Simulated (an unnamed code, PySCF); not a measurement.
# C5H9O at 4 levels of theory: results, times and hardware

C5H9O (SMILES C=C[C+](C)OC) has 15 atoms, and is taken here with a charge of +1 and with spin multiplicity 1. A run at the CCSD(T)/def2-SVP level (129 basis functions) took 22 s in the unnamed code, on 2 threads of an Intel Xeon.

Neighbour distances: C–O 1.28 to 1.45 Å, C–C 1.35 to 1.48 Å, C–H 1.09 to 1.10 Å. Single points, run with the unnamed code. Each one ran with 2 threads of an Intel Xeon.
- MP2 (def2-TZVPP, 312 functions; 6 frozen orbitals): 17 s; energy −270.31676 hartree, correlation energy −1.03732 hartree
- CCSD(T) (def2-SVP, 129 functions; 6 frozen orbitals): 22 s; energy −269.91321 hartree, correlation energy −0.94045 hartree

No ratio is drawn from the two times, since the runs differ in settings.

Another geometry was used too. Neighbour distances: C–O 1.28 to 1.42 Å, C–C 1.34 to 1.47 Å, C–H 1.08 to 1.09 Å. Single point, run with PySCF 2.14.0 (with in-house routines). Settings: def2-TZVP (240 functions); density fitting. B3LYP-D3(BJ) result: energy −271.00491 hartree, HOMO–LUMO gap 5.14 eV.

Neighbour distances: C–O 1.28 to 1.42 Å, C–C 1.34 to 1.47 Å, C–H 1.08 to 1.09 Å. Single point, run with the unnamed code. Settings: def2-SVP (129 functions); no search from other starts. r²SCAN-D4 took 4.2 s on 2 threads of an Intel Xeon. Result: energy −270.51287 hartree.

The CCSD(T)/def2-SVP run was launched with `dft run input.yaml --threads 2 --pin off --max-ram 4350MiB --events-out events.jsonl --progress --plain --runs-dir runs`.

Times are wall-clock times, each measured once on a shared host, where other jobs can slow it. The unnamed code was a development build of December 2026, and later builds may differ in speed. Unless noted, its times include a search for a lower state from other starts. The results hold for the settings shown, and need not be converged.
